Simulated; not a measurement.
What PBE and HSE06 cost for Cd2TeCl2

Cd2TeCl2 has 5 atoms, and is taken here with a charge of −1 and with spin multiplicity 2. A run at the HSE06-D4/def2-TZVPD level (231 basis functions) needed 20 s, on 4 threads of an Arm Neoverse V1, building on an earlier run. Every run below took under a minute.

Neighbour distances: Cd–Te 2.62 Å, Cd–Cd 3.60 Å, Cd–Cl 2.30 Å. Single points, computed with an electronic-structure code. Settings: def2-TZVPD (231 functions); unrestricted; no search from other starts; core potential. Each one ran with 4 threads of an Arm Neoverse V1.

Method    Energy (hartree)  Wall time  Notes
PBE-D4    −1523.85251       7.5 s      started from an earlier run
HSE06-D4  −1523.90138       20 s       started from an earlier run
PBE0-D4   −1523.91960       17 s

No ratio to PBE-D4 is drawn for HSE06-D4 or PBE0-D4, because of different settings or a start from an earlier run. The highest filled level lies above zero in at least one run, where the extra charge is then held only by the finite basis.

The HSE06-D4 run was launched with:
    dft run in.yaml --threads 4 --pin off --events-out ev --progress --plain --max-ram 4787MiB

Times are wall-clock times, each measured once on a shared host, where other jobs can slow it. The times of the program are those of a development build of December 2026. Results belong to these settings; their convergence is not shown here.
